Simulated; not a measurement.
# CH4B2OSi at 11 levels of theory: results, times and hardware

CH4B2OSi has 9 atoms, and is taken here as neutral and with spin multiplicity 1. A run at the CCSD(T)/def2-TZVPP level (222 basis functions) took 77 s, on 2 threads of an Intel Xeon Platinum 8259CL (Cascade Lake). Every run below took under five minutes.

Neighbour distances include: B–Si 1.85 Å, C–O 1.14 Å, B–C 1.46 Å, B–B 1.65 Å. Single points, run with an electronic-structure code. Hardware for each run: 2 threads of an Intel Xeon Platinum 8259CL (Cascade Lake).

| Method | Basis | Energy (hartree) | Correlation energy (hartree) | HOMO–LUMO gap (eV) | Dipole (D) | Wall time | Notes |
| --- | --- | --- | --- | --- | --- | --- | --- |
| LDA | def2-TZVPP (222 functions) | −452.29719 | – | 2.44 | – | 2.2 s |  |
| revPBE-D4 | def2-TZVPP (222 functions) | −454.85365 | – | 2.49 | – | 3.7 s |  |
| B97M-V | def2-TZVPP (222 functions) | −454.86522 | – | 2.73 | – | 10 s |  |
| r²SCAN-D4 | def2-TZVPP (222 functions) | −454.81371 | – | 2.74 | 2.08 | 6.5 s | also forces |
| HSE06-D4 | def2-TZVPP (222 functions) | −454.59590 | – | 3.26 | – | 5.0 s |  |
| LC-ωPBE | def2-TZVPP (222 functions) | −454.69779 | – | 8.18 | – | 4.3 s |  |
| PBE0-D4 | def2-TZVPP (222 functions) | −454.61167 | – | 4.01 | – | 5.5 s |  |
| B2PLYP | def2-TZVPP (222 functions) | −454.67672 | – | – | – | 8.5 s | 9 frozen orbitals |
| MP2 | def2-QZVPP (418 functions) | −454.11852 | −0.74559 | – | – | 33 s | 9 frozen orbitals |
| RPA@PBE | def2-TZVPP (222 functions) | −454.47632 | −1.18024 | – | – | 11 s | 9 frozen orbitals |
| CCSD(T) | def2-TZVPP (222 functions) | −454.12510 | −0.76795 | – | – | 77 s | 9 frozen orbitals |

On like hardware and at like settings, B2PLYP/def2-TZVPP took about 3.9 times as long as LDA/def2-TZVPP, RPA@PBE/def2-TZVPP about 5.1 times and CCSD(T)/def2-TZVPP about 35 times. No ratio to LDA/def2-TZVPP is drawn for r²SCAN-D4/def2-TZVPP or MP2/def2-QZVPP, since the runs differ in settings.

The CCSD(T)/def2-TZVPP run was launched with `dft run in.yaml --threads 2 --pin off --events-out ev --progress --plain --max-ram 4352MiB`.

Each time is the wall time of a single run on a shared host, where other jobs can slow it. The times of the program are those of a development build of December 2026. Unless noted, its times include a search for a lower state from other starts. The results hold for the settings shown, and need not be converged.
